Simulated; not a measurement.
# AlBSiH5OCl: results and run times by method

AlBSiH5OCl (SMILES [AlH2][O]B[SiH2]Cl) has 10 atoms, and is taken here as neutral and with spin multiplicity 1. A geometry optimisation at the r²SCANh-D4/STO-3G level (42 basis functions) needed 5.2 min, on 1 thread of an Arm Neoverse V1. Every run below took under ten minutes.

Neighbour distances at the start include: Si–Cl 2.08 Å, Al–O 1.81 Å, B–Si 1.93 Å, B–O 1.48 Å. Geometry optimisations, computed with an electronic-structure code.
- PBE (def2-SVP, 107 functions): 42 s on 2 threads of an Intel Xeon Platinum 8488C (Sapphire Rapids); energy −1094.32840 hartree, dipole 2.33 D
- r²SCANh-D4 (STO-3G, 42 functions; unrestricted): 5.2 min on 1 thread of an Arm Neoverse V1; energy −1082.65206 hartree, dipole 2.08 D

No cost ratio is given, since the runs differ in hardware and settings.

The r²SCANh-D4/STO-3G run was launched with `dft run input.yaml --threads 1 --pin off --max-ram 2048MiB --backend cpu --events-out ev --progress --plain --runs-dir out`.

Times are wall-clock times, each measured once on a shared host, where other jobs can slow it. The times of the program are those of a development build of December 2026. Unless noted, its times include a search for a lower state from other starts. The results hold for the settings shown, and need not be converged.
